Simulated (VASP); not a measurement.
# The cost of calculations on CaGeP2

The system is a crystal of composition CaGeP2. A run at the HSE06 level (4 atoms, 4×4×2 k mesh) finished in 17 min in VASP, with 1 MPI rank on an Intel Xeon Platinum 8375C (Ice Lake).

Cell: 4 atoms, space group P-4m2, edges of 3.891, 3.891 and 6.670 Å, angles of 90°, 25.25 Å³ per atom. Single points with forces and stress, computed with VASP 6.6.1. Settings: plane waves to 410 eV with PAW (Ca_sv, Ge_d, P); no spin polarisation.
- HSE06 (4×4×2 mesh): 17 min with 1 MPI rank on an Intel Xeon Platinum 8375C (Ice Lake); gap 0.40 eV, pressure −0.1 GPa, largest force 0.096 eV/Å
- PBE0 (4×4×4 mesh; also fields on a grid): 39 min with 1 MPI rank on an Intel Xeon Platinum 8488C (Sapphire Rapids); gap 1.09 eV, pressure −0.3 GPa, largest force 0.108 eV/Å

No cost ratio is given, since the runs differ in hardware and settings. The times of HSE06 and PBE0 include a first step with PBE, which took 20 s and 20 s.

Each step of the HSE06 run was launched with `mpirun -np 1 vasp_std > vasp.out`.

Times are wall-clock times, each measured once on a host shared with other jobs, which makes it rough. Gaps are read on the k mesh, which can miss the band edges. Results belong to these settings; their convergence is not shown here.
